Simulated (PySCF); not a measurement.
# The cost of calculations on C8H12P

C8H12P (SMILES Cc1cc(C(C)C)c[p-]1) has 21 atoms, and is taken here with a charge of −1 and with spin multiplicity 1. An NMR calculation at the PBE0/pcSseg-1 level (220 basis functions) needed 42 s in PySCF, on 1 thread of an Arm Neoverse V1. Every run below took under five minutes.

Neighbour distances: C–P 1.76 to 1.77 Å, C–C 1.40 to 1.53 Å, C–H 1.10 to 1.11 Å. NMR calculations, run with PySCF 2.14.0 (with in-house routines). Settings: pcSseg-1 (220 functions); density fitting. Each run used 1 thread of an Arm Neoverse V1.
- KT2: 63 s; mean C shielding 108.4 ppm, mean H shielding 28.73 ppm, HOMO–LUMO gap 3.45 eV
- PBE0 (continuum solvent, water): 42 s; mean C shielding 103.0 ppm, mean H shielding 28.70 ppm, HOMO–LUMO gap 5.76 eV

No ratio is drawn from the two times, since the runs differ in settings.

Each time is the wall time of a single run on a host shared with other jobs, which makes it rough. Results belong to these settings; their convergence is not shown here.
